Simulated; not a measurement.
Timings for C10H24O6Ti: PBE, RPA@PBE and more

C10H24O6Ti has 41 atoms, and is taken here as neutral and with spin multiplicity 1. A run at the RPA@PBE/def2-SVP level (375 basis functions) needed 6.0 s, on one NVIDIA H100 GPU and 2 threads of an AMD EPYC 7R13 (Zen 3), building on an earlier run. Every run below took under ten seconds.

Neighbour distances include: Ti–O 1.80 to 2.69 Å, Ti–C 2.87 to 2.90 Å, C–O 1.39 to 1.42 Å, C–C 1.52 to 1.53 Å. Single points, computed with an electronic-structure code. Settings: no search from other starts. Each run used one NVIDIA H100 GPU and 2 threads of an AMD EPYC 7R13 (Zen 3).

Method     Basis                      Energy (hartree)  Correlation energy (hartree)  HOMO–LUMO gap (eV)  Dipole (D)  Wall time  Notes
PBE-D4     def2-SVP (375 functions)   −1694.58423       –                             3.69                –           3.5 s      started from an earlier run
r²SCAN-D4  def2-TZVP (685 functions)  −1696.36726       –                             4.09                3.68        7.0 s      density fitting; started from an earlier run; also forces
HF         6-31G (219 functions)      −1689.96383       –                             14.00               –           2.9 s
B3LYP-D4   6-31G (219 functions)      −1696.29461       –                             5.54                –           4.6 s
PBE0-D4    def2-SVP (375 functions)   −1694.64050       –                             6.07                –           4.2 s      started from an earlier run
B2PLYP     def2-TZVP (685 functions)  −1695.96838       –                             –                   –           6.0 s      21 frozen orbitals; density fitting; started from an earlier run
MP2        def2-SVP (375 functions)   −1692.49346       −2.87004                      –                   –           3.8 s      21 frozen orbitals; started from an earlier run
RPA@PBE    def2-SVP (375 functions)   −1693.97209       −4.56875                      –                   –           6.0 s      21 frozen orbitals; started from an earlier run

No ratio to PBE-D4/def2-SVP is drawn for the higher levels, because of different settings or a start from an earlier run.

The RPA@PBE/def2-SVP run was launched with:
    dft run in.yaml --threads 2 --pin off --events-out ev --progress --plain --max-ram 22528MiB --backend cuda --devices 0, --max-vram 18GiB

Each time is the wall time of a single run on a host shared with other jobs, which makes it rough. Other jobs may have used the GPU too. The program was a development build of December 2026, and later builds may differ in speed. The results hold for the settings shown, and need not be converged.
